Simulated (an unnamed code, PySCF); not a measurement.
The cost of calculations on C2H9OPSi

C2H9OPSi (SMILES CC[SiH](O)P) has 14 atoms, and is taken here as neutral and with spin multiplicity 1. A run at the CCSD(T)/def2-TZVPP level (303 basis functions) took 13 min in the unnamed code, on 4 threads of an Arm Neoverse V2.

Neighbour distances include: Si–P 2.27 Å, Si–O 1.65 Å, Si–C 1.87 Å, C–C 1.52 Å. Single points, run with the unnamed code. Each run used 4 threads of an Arm Neoverse V2.

Method     Basis                       Energy (hartree)  Correlation energy (hartree)  HOMO–LUMO gap (eV)  Dipole (D)  Wall time  Notes
PBE-D4     def2-TZVPP (303 functions)  −787.34374        –                             5.27                2.03        3.0 s      also forces
r²SCAN-D4  def2-TZVPP (303 functions)  −787.70551        –                             5.88                2.11        6.0 s      also forces
PBE0-D4    def2-TZVPP (303 functions)  −787.42020        –                             7.28                –           3.8 s
ωB97M-V    def2-TZVPP (303 functions)  −787.72112        –                             11.02               2.00        14 s       also forces
ωB97X-V    def2-TZVPP (303 functions)  −787.69698        –                             11.54               –           9.5 s
B2PLYP     def2-TZVPP (303 functions)  −787.46807        –                             –                   –           7.5 s      13 frozen orbitals
MP2        def2-QZVPP (581 functions)  −786.62630        −0.94230                      –                   –           34 s       13 frozen orbitals
CCSD(T)    def2-TZVPP (303 functions)  −786.63259        −0.97514                      –                   –           13 min     13 frozen orbitals

With matching settings and hardware, r²SCAN-D4/def2-TZVPP took about 2.0 times as long as PBE-D4/def2-TZVPP, and ωB97M-V/def2-TZVPP about 4.7 times. No ratio to PBE-D4/def2-TZVPP is drawn for the other higher levels, since the runs differ in settings.

Another geometry was used too. Neighbour distances include: Si–P 2.27 Å, Si–O 1.67 Å, Si–C 1.88 Å, C–C 1.53 Å. NMR calculations, computed with PySCF 2.14.0 (with in-house routines). Settings: pcSseg-1 (144 functions); density fitting. Each run used 1 thread of an Arm Neoverse V1.

Method  Mean C shielding (ppm)  Mean H shielding (ppm)  HOMO–LUMO gap (eV)
PBE     166.4                   29.69                   5.60
B3LYP   166.1                   29.94                   7.14

The CCSD(T)/def2-TZVPP run was launched with:
    dft run in.yaml --threads 4 --pin off --events-out ev --progress --plain --max-ram 10444MiB

Times are wall-clock times, each measured once on a shared host, where other jobs can slow it. The times of the unnamed code are those of a development build of December 2026. Unless noted, its times include a search for a lower state from other starts. Results belong to these settings; their convergence is not shown here.
